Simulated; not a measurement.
# Timings for C2H9GaO2: LDA, CCSD(T) and more

C2H9GaO2 (SMILES [CH3][Ga-]([CH3])([OH])[OH2+]) has 14 atoms, and is taken here as neutral and with spin multiplicity 1. A run at the CCSD(T)/def2-TZVPP level (298 basis functions) took 4.6 min, on 4 threads of an AMD EPYC 9R45 (Zen 5). Every run below took under five minutes.

Neighbour distances: Ga–O 1.86 to 2.20 Å, Ga–C 1.96 to 1.97 Å, O–H 0.96 to 0.98 Å, C–H 1.09 Å. Single points, computed with an electronic-structure code. Each one ran with 4 threads of an AMD EPYC 9R45 (Zen 5).

| Method | Basis | Energy (hartree) | Correlation energy (hartree) | HOMO–LUMO gap (eV) | Dipole (D) | Wall time | Notes |
| --- | --- | --- | --- | --- | --- | --- | --- |
| LDA | def2-TZVPP (298 functions) | −2152.20274 | – | 5.41 | – | 0.75 s |  |
| revPBE-D4 | def2-TZVPP (298 functions) | −2156.90159 | – | 5.38 | – | 1.1 s |  |
| B97M-V | def2-TZVPP (298 functions) | −2156.67744 | – | 5.89 | – | 3.9 s |  |
| r²SCAN-D4 | def2-TZVPP (298 functions) | −2156.96289 | – | 6.30 | 2.65 | 2.1 s | also forces |
| HSE06-D4 | def2-TZVPP (298 functions) | −2156.57208 | – | 6.76 | – | 1.9 s |  |
| PBE0-D4 | def2-TZVPP (298 functions) | −2156.58549 | – | 7.53 | – | 1.8 s |  |
| ωB97X-V | def2-TZVPP (298 functions) | −2156.84305 | – | 11.74 | – | 4.0 s |  |
| PBE-QIDH | def2-TZVPP (298 functions) | −2156.21776 | – | – | – | 3.1 s | 13 frozen orbitals |
| MP2 | def2-QZVPP (587 functions) | −2155.57474 | −1.41983 | – | – | 15 s | 13 frozen orbitals |
| RPA@PBE | def2-TZVPP (298 functions) | −2155.78608 | −1.75475 | – | – | 2.9 s | 13 frozen orbitals |
| CCSD(T) | def2-TZVPP (298 functions) | −2155.28298 | −1.17916 | – | – | 4.6 min | 13 frozen orbitals |

With matching settings and hardware, PBE-QIDH/def2-TZVPP took about 2.8 times as long as revPBE-D4/def2-TZVPP, RPA@PBE/def2-TZVPP about 2.6 times and CCSD(T)/def2-TZVPP about 250 times. No ratio to revPBE-D4/def2-TZVPP is drawn for r²SCAN-D4/def2-TZVPP or MP2/def2-QZVPP, since the runs differ in settings.

The CCSD(T)/def2-TZVPP run was launched with `dft run in.yaml --threads 4 --pin off --events-out ev --progress --plain --max-ram 11315MiB`.

Each time is the wall time of a single run on a shared host, where other jobs can slow it. The program was a development build of December 2026, and later builds may differ in speed. Unless noted, its times include a search for a lower state from other starts. The results hold for the settings shown, and need not be converged.
